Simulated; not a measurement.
# CH5InO3 at 3 levels of theory: results, times and hardware

CH5InO3 has 10 atoms, and is taken here as neutral and with spin multiplicity 1. A run at the CCSD(T)/def2-SVP level (107 basis functions) finished in 14 s, on 2 threads of an Arm Neoverse V2. Every run below took under a minute.

Neighbour distances: In–O 2.11 to 2.54 Å, C–O 1.35 to 1.44 Å, O–H 0.96 to 1.00 Å, C–H 1.10 Å. Single points, run with an electronic-structure code. Settings: core potential. Hardware for each run: 2 threads of an Arm Neoverse V2.
- PBE0 (def2-TZVPD, 258 functions; also forces): 9.0 s; energy −456.80361 hartree, HOMO–LUMO gap 5.33 eV, dipole 1.82 D
- MP2 (def2-TZVPP, 244 functions; 8 frozen orbitals): 5.7 s; energy −455.93075 hartree, correlation energy −1.19244 hartree
- CCSD(T) (def2-SVP, 107 functions; 8 frozen orbitals): 14 s; energy −455.25490 hartree, correlation energy −0.84694 hartree

No ratio to PBE0/def2-TZVPD is drawn for MP2/def2-TZVPP or CCSD(T)/def2-SVP, since the runs differ in settings.

The CCSD(T)/def2-SVP run was launched with `dft run input.yaml --threads 2 --pin off --max-ram 5220MiB --events-out events.jsonl --progress --plain --runs-dir runs`.

Times are wall-clock times, each measured once on a shared host, where other jobs can slow it. The times of the program are those of a development build of December 2026. Unless noted, its times include a search for a lower state from other starts. Results belong to these settings; their convergence is not shown here.
